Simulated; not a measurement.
# Timings for C2H9AlGe: PBE, CCSD(T) and more

C2H9AlGe (SMILES [AlH2][CH2][CH2][GeH3]) has 13 atoms, and is taken here as neutral and with spin multiplicity 1. A run at the CCSD(T)/def2-TZVPP level (278 basis functions) needed 4.8 min, on 4 threads of an Arm Neoverse V1. Every run below took under five minutes.

Neighbour distances include: Ge–C 1.96 Å, Al–C 1.96 Å, C–C 1.53 Å, Ge–H 1.54 Å. Single points, run with an electronic-structure code. Each one ran with 4 threads of an Arm Neoverse V1.

| Method | Basis | Energy (hartree) | Correlation energy (hartree) | HOMO–LUMO gap (eV) | Dipole (D) | Wall time | Notes |
| --- | --- | --- | --- | --- | --- | --- | --- |
| PBE-D4 | def2-TZVPP (278 functions) | −2400.49008 | – | 3.83 | 0.23 | 3.3 s | also forces |
| r²SCAN-D4 | def2-TZVPP (278 functions) | −2400.97459 | – | 4.39 | 0.25 | 7.0 s | also forces |
| B3LYP-D4 | def2-TZVPP (278 functions) | −2401.16087 | – | 5.33 | 0.27 | 7.0 s | also forces |
| PBE0-D4 | def2-TZVPP (278 functions) | −2400.58927 | – | 5.75 | – | 4.5 s |  |
| ωB97X-V | def2-TZVPP (278 functions) | −2400.81420 | – | 9.90 | – | 12 s |  |
| B2PLYP | def2-TZVPP (278 functions) | −2400.49354 | – | – | – | 8.0 s | 16 frozen orbitals |
| MP2 | def2-QZVPP (543 functions) | −2399.31684 | −0.99623 | – | – | 35 s | 16 frozen orbitals |
| CCSD(T) | def2-TZVPP (278 functions) | −2399.04996 | −0.78247 | – | – | 4.8 min | 16 frozen orbitals |

At the same numerical settings on the same kind of machine, r²SCAN-D4/def2-TZVPP took about 2.1 times as long as PBE-D4/def2-TZVPP, and B3LYP-D4/def2-TZVPP about 2.1 times. No ratio to PBE-D4/def2-TZVPP is drawn for the other higher levels, since the runs differ in settings.

The CCSD(T)/def2-TZVPP run was launched with `dft run in.yaml --threads 4 --pin off --events-out ev --progress --plain --max-ram 10444MiB`.

Times are wall-clock times, each measured once on a shared host, where other jobs can slow it. The times of the program are those of a development build of December 2026. Unless noted, its times include a search for a lower state from other starts. Results belong to these settings; their convergence is not shown here.
